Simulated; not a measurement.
# How long does CCSDT(Q) take for BGeSiH?

BGeSiH has 4 atoms, and is taken here with a charge of +1 and with spin multiplicity 2. A run at the CCSDT(Q)/cc-pVTZ level (121 basis functions) finished in 70 s, on one NVIDIA H100 GPU and 2 threads of an AMD EPYC 7R13 (Zen 3). Every run below took under five minutes.

Neighbour distances: Ge–Si 2.53 Å, B–Ge 1.82 Å, B–Si 1.87 Å, Ge–H 1.53 Å. Single points, run with an electronic-structure code. Settings: cc-pVTZ (121 functions); unrestricted.

| Method | Energy (hartree) | Correlation energy (hartree) | Wall time | Hardware | Notes |
| --- | --- | --- | --- | --- | --- |
| PBE | −2391.06682 | – | 13 s | 1 × NVIDIA H100 + 2 threads, AMD EPYC 7R13 (Zen 3) |  |
| r²SCAN | −2391.50879 | – | 9.5 s | 1 × NVIDIA H100 + 2 threads, AMD EPYC 7R13 (Zen 3) |  |
| HF | −2389.19480 | – | 28 s | 1 thread, AMD EPYC 7R13 (Zen 3) |  |
| B3LYP | −2391.62552 | – | 8.5 s | 1 × NVIDIA H100 + 2 threads, AMD EPYC 7R13 (Zen 3) |  |
| PBE0 | −2391.14087 | – | 14 s | 1 × NVIDIA H100 + 2 threads, AMD EPYC 7R13 (Zen 3) |  |
| ωB97M-V | −2391.41150 | – | 16 s | 1 × NVIDIA H100 + 2 threads, AMD EPYC 7R13 (Zen 3) |  |
| B2PLYP | −2391.00392 | – | 12 s | 1 × NVIDIA H100 + 2 threads, AMD EPYC 7R13 (Zen 3) | 20 frozen orbitals |
| RPA@PBE | −2389.65366 | −0.50442 | 9.5 s | 1 × NVIDIA H100 + 2 threads, AMD EPYC 7R13 (Zen 3) | 20 frozen orbitals |
| CCSD(T) | −2389.51055 | −0.31571 | 23 s | 1 × NVIDIA H100 + 2 threads, AMD EPYC 7R13 (Zen 3) | 20 frozen orbitals |
| CCSDT(Q) | −2389.51513 | −0.32030 | 70 s | 1 × NVIDIA H100 + 2 threads, AMD EPYC 7R13 (Zen 3) | 20 frozen orbitals |

No ratio to PBE is drawn for the higher levels, because of searches for a lower state. ⟨S²⟩ of the unrestricted determinant reaches 0.91, against 0.75 for a pure spin state. CCSDT(Q) lies 4.58 millihartree below CCSD(T). The T1 diagnostic reaches 0.072, so coupled cluster is less dependable here than usual.

The CCSDT(Q) run was launched with `dft run in.yaml --threads 2 --pin off --events-out ev --progress --plain --max-ram 24576MiB --backend cuda --devices 0, --max-vram 18GiB`.

Times are wall-clock times, each measured once on a shared host, where other jobs can slow it. Other jobs may have used the GPU too. The program was a development build of December 2026, and later builds may differ in speed. Unless noted, its times include a search for a lower state from other starts. Results belong to these settings; their convergence is not shown here.
